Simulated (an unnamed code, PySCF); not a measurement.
# C6H5NO: results and run times by method

C6H5NO (SMILES Cc1ccc(C#N)o1) has 13 atoms, and is taken here as neutral and with spin multiplicity 1. A run at the CCSD(T)/def2-SVP level (137 basis functions) took 26 s in the unnamed code, on 4 threads of an Arm Neoverse V1.

Neighbour distances: C–O 1.36 to 1.37 Å, C–N 1.16 Å, C–C 1.37 to 1.49 Å, C–H 1.09 to 1.10 Å. Single points, run with the unnamed code. Each one ran with 4 threads of an Arm Neoverse V1.

| Method | Basis | Energy (hartree) | Correlation energy (hartree) | Wall time | Notes |
| --- | --- | --- | --- | --- | --- |
| MP2 | def2-TZVPP (318 functions) | −360.89620 | −1.36481 | 8.1 s | 8 frozen orbitals |
| CCSD(T) | def2-SVP (137 functions) | −360.32531 | −1.20215 | 26 s | 8 frozen orbitals |

No ratio is drawn from the two times, since the runs differ in settings.

Another geometry was used too. Neighbour distances: C–O 1.34 to 1.36 Å, C–N 1.15 Å, C–C 1.37 to 1.48 Å, C–H 1.07 to 1.09 Å. NMR calculation, run with PySCF 2.14.0 (with in-house routines). Settings: pcSseg-1 (161 functions); density fitting; continuum solvent, acetone; X3LYP. Result: mean C shielding 66.7 ppm, mean H shielding 27.34 ppm, HOMO–LUMO gap 5.45 eV.

Neighbour distances: C–O 1.34 to 1.36 Å, C–N 1.15 Å, C–C 1.37 to 1.48 Å, C–H 1.07 to 1.09 Å. Single point, computed with the unnamed code. Settings: def2-SVP (137 functions); no search from other starts. r²SCAN-D4 took 1.7 s on 4 threads of an Arm Neoverse V1. Result: energy −361.11651 hartree.

The CCSD(T)/def2-SVP run was launched with `dft run input.yaml --threads 4 --pin off --max-ram 7830MiB --events-out events.jsonl --progress --plain --runs-dir runs`.

Times are wall-clock times, each measured once on a shared host, where other jobs can slow it. The times of the unnamed code are those of a development build of December 2026. Unless noted, its times include a search for a lower state from other starts. Results belong to these settings; their convergence is not shown here.
